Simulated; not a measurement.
# The cost of calculations on InAlNH3F

InAlNH3F has 7 atoms, and is taken here as neutral and with spin multiplicity 2. A run at the r²SCAN-D4/def2-SVP level (87 basis functions) needed 3.9 s, on 2 threads of an Arm Neoverse V2. Every run below took under ten seconds.

Neighbour distances: In–N 2.18 Å, Al–F 1.68 Å, Al–N 1.77 Å, N–H 1.02 Å. No bond of normal length joins InAlNHF, H and H, which come within 0.99 Å. Single points, computed with an electronic-structure code. Settings: unrestricted. Each run used 2 threads of an Arm Neoverse V2.
- r²SCAN-D4 (def2-SVP, 87 functions; no search from other starts; core potential): 3.9 s; energy −588.77640 hartree
- HF (STO-3G, 49 functions): 1.9 s; energy −6075.29728 hartree

No ratio is drawn from the two times, since the runs differ in settings.

The r²SCAN-D4/def2-SVP run was launched with `dft run input.yaml --threads 2 --pin off --max-ram 4350MiB --events-out events.jsonl --progress --plain --runs-dir runs`.

Times are wall-clock times, each measured once on a shared host, where other jobs can slow it. The program was a development build of December 2026, and later builds may differ in speed. Unless noted, its times include a search for a lower state from other starts. The results hold for the settings shown, and need not be converged.
